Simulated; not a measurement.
GeSi2H5F2 at 3 levels of theory: results, times and hardware

GeSi2H5F2 (SMILES F[SiH]1[F+][SiH2][GeH2]1) has 10 atoms, and is taken here with a charge of +1 and with spin multiplicity 1. A run at the CCSD(T)/def2-SVP level (121 basis functions) needed 19 s, on 2 threads of an Arm Neoverse V2.

Neighbour distances: Ge–Si 2.39 to 2.40 Å, Si–F 1.60 to 1.84 Å, Ge–H 1.52 Å, Si–H 1.48 Å. Single points, computed with an electronic-structure code. Each one ran with 2 threads of an Arm Neoverse V2.

Method   Basis                       Energy (hartree)  Correlation energy (hartree)  HOMO–LUMO gap (eV)  Wall time  Notes
PBE0     def2-SVPD (172 functions)   −2857.22500       –                             6.37                7.8 s      also forces
MP2      def2-TZVPP (264 functions)  −2855.96674       −0.97465                      –                   9.0 s      21 frozen orbitals
CCSD(T)  def2-SVP (121 functions)    −2855.09111       −0.83419                      –                   19 s       21 frozen orbitals

No ratio to PBE0/def2-SVPD is drawn for MP2/def2-TZVPP or CCSD(T)/def2-SVP, since the runs differ in settings.

The CCSD(T)/def2-SVP run was launched with:
    dft run input.yaml --threads 2 --pin off --max-ram 4350MiB --events-out events.jsonl --progress --plain --runs-dir runs

Each time is the wall time of a single run on a shared host, where other jobs can slow it. The times of the program are those of a development build of December 2026. Unless noted, its times include a search for a lower state from other starts. The results hold for the settings shown, and need not be converged.
